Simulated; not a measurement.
# How long does RPA@PBE take for Cu5F2?

Cu5F2 has 7 atoms, and is taken here with a charge of +1 and with spin multiplicity 1. A run at the RPA@PBE/def2-TZVP level (287 basis functions) finished in 12 s, on 4 threads of an Intel Xeon Platinum 8375C (Ice Lake), building on an earlier run. Every run below took under a minute.

Neighbour distances: Cu–Cu 2.30 to 2.46 Å, Cu–F 1.87 to 1.89 Å. Single points, computed with an electronic-structure code. Settings: no search from other starts. Hardware for each run: 4 threads of an Intel Xeon Platinum 8375C (Ice Lake).

| Method | Basis | Energy (hartree) | Correlation energy (hartree) | HOMO–LUMO gap (eV) | Wall time | Notes |
| --- | --- | --- | --- | --- | --- | --- |
| PBE-D4 | def2-TZVP (287 functions) | −8400.97136 | – | 1.43 | 5.0 s | started from an earlier run; also forces |
| revPBE-D4 | def2-TZVP (287 functions) | −8401.80624 | – | 1.43 | 3.9 s | started from an earlier run |
| r²SCAN-D4 | def2-TZVP (287 functions) | −8402.21978 | – | 1.63 | 8.5 s | started from an earlier run |
| HF | STO-3G (100 functions) | −8297.70960 | – | 4.65 | 8.0 s |  |
| B3LYP-D4 | def2-TZVP (287 functions) | −8402.58993 | – | 3.01 | 9.0 s | started from an earlier run |
| BHLYP-D4 | def2-TZVP (287 functions) | −8401.94866 | – | 5.62 | 11 s | started from an earlier run |
| PBE0-D4 | def2-TZVP (287 functions) | −8400.92445 | – | 3.50 | 12 s | started from an earlier run |
| MP2 | def2-TZVP (287 functions) | −8396.23099 | −2.70529 | – | 13 s | 47 frozen orbitals; started from an earlier run |
| RPA@PBE | def2-TZVP (287 functions) | −8396.67347 | −3.44761 | – | 12 s | 47 frozen orbitals; started from an earlier run |

No ratio to PBE-D4/def2-TZVP is drawn for the higher levels, since the runs differ in settings.

The RPA@PBE/def2-TZVP run was launched with `dft run in.yaml --threads 4 --pin off --events-out ev --progress --plain --max-ram 4787MiB`.

Times are wall-clock times, each measured once on a shared host, where other jobs can slow it. The program was a development build of December 2026, and later builds may differ in speed. The results hold for the settings shown, and need not be converged.
